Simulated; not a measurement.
How long does r²SCAN take for Br2?

The system is a periodic cell of composition Br2. A relaxation of the atoms at the r²SCAN level (2 atoms, 1×1×1 k mesh) finished in 4.7 min, on 1 thread of an Intel Xeon Platinum 8259CL (Cascade Lake). Every run below took under five minutes.

Starting cell: 2 atoms, edges of 12.000, 12.300 and 12.600 Å, angles of 90°. Relaxations of the atoms, run with an electronic-structure code. Further output: fields on a grid. Settings: a 1×1×1 k mesh; no spin polarisation.

Method  Basis                      Gap (eV)  Wall time  Hardware
RPBE    PAW (another set), 420 eV  2.20      4.4 s      2 threads, AMD EPYC 9R45 (Zen 5)
r²SCAN  PAW (another set), 500 eV  2.64      4.7 min    1 thread, Intel Xeon Platinum 8259CL (Cascade Lake)

No cost ratio is given, since the runs differ in hardware and settings.

The r²SCAN run was launched with:
    dft run input.yaml --threads 1 --pin off --max-ram 3584MiB --backend cpu --events-out ev --progress --plain --runs-dir out

Times are wall-clock times, each measured once on a shared host, where other jobs can slow it. The times of the program are those of a development build of December 2026. Gaps lie between the cell's highest filled and lowest empty level on the k mesh. The results hold for the settings shown, and need not be converged.
